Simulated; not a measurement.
# C5H8N2 at 3 levels of theory: results, times and hardware

C5H8N2 (SMILES Cc1ccn(N)c1) has 15 atoms, and is taken here as neutral and with spin multiplicity 1. A run at the CCSD(T)/def2-SVP level (138 basis functions) finished in 63 s, on 2 threads of an Intel Xeon at 2.5 GHz (Skylake/Cascade Lake). Every run below took under five minutes.

Neighbour distances include: N–N 1.38 Å, C–N 1.37 Å, C–C 1.38 to 1.49 Å, N–H 1.02 Å. Single points, computed with an electronic-structure code. Each run used 2 threads of an Intel Xeon at 2.5 GHz (Skylake/Cascade Lake).

| Method | Basis | Energy (hartree) | Correlation energy (hartree) | Wall time | Notes |
| --- | --- | --- | --- | --- | --- |
| MP2 | def2-TZVPP (329 functions) | −304.18591 | −1.23055 | 31 s | 7 frozen orbitals |
| CCSD(T) | def2-SVP (138 functions) | −303.71606 | −1.09553 | 63 s | 7 frozen orbitals |

No ratio is drawn from the two times, since the runs differ in settings.

Another geometry was used too. Neighbour distances include: N–N 1.39 Å, C–N 1.36 Å, C–C 1.37 to 1.49 Å, N–H 1.02 Å. Single point, run with an electronic-structure code. Settings: def2-SVP (138 functions); no search from other starts. r²SCAN-D4 took 5.1 s on 2 threads of an Intel Xeon at 2.5 GHz (Skylake/Cascade Lake). Result: energy −304.40553 hartree, HOMO–LUMO gap 5.46 eV.

The CCSD(T)/def2-SVP run was launched with `dft run input.yaml --threads 2 --pin off --max-ram 5220MiB --events-out events.jsonl --progress --plain --runs-dir runs`.

Times are wall-clock times, each measured once on a shared host, where other jobs can slow it. The program was a development build of December 2026, and later builds may differ in speed. Unless noted, its times include a search for a lower state from other starts. Results belong to these settings; their convergence is not shown here.
